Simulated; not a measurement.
# How long does r²SCAN take for CFSiSn?

CFSiSn (SMILES [C]#[Si][Sn][F]) has 4 atoms, and is taken here as neutral and with spin multiplicity 2. A run at the r²SCAN-D4/def2-SVP level (72 basis functions) needed 9.6 s, on 1 thread of an Intel Xeon at 2.5 GHz (Skylake/Cascade Lake).

Neighbour distances: Sn–Si 2.62 Å, Sn–F 2.08 Å, Si–C 1.74 Å. Single points, run with an electronic-structure code. Settings: unrestricted. Each run used 1 thread of an Intel Xeon at 2.5 GHz (Skylake/Cascade Lake).
- r²SCAN-D4 (def2-SVP, 72 functions; no search from other starts; core potential): 9.6 s; energy −641.35391 hartree
- HF (STO-3G, 46 functions): 32 s; energy −6384.10408 hartree

No ratio is drawn from the two times, since the runs differ in settings. ⟨S²⟩ of the unrestricted determinant reaches 2.45, against 0.75 for a pure spin state.

The r²SCAN-D4/def2-SVP run was launched with `dft run input.yaml --threads 1 --pin off --max-ram 2610MiB --events-out events.jsonl --progress --plain --runs-dir runs`.

Each time is the wall time of a single run on a host shared with other jobs, which makes it rough. The program was a development build of December 2026, and later builds may differ in speed. Unless noted, its times include a search for a lower state from other starts. The results hold for the settings shown, and need not be converged.
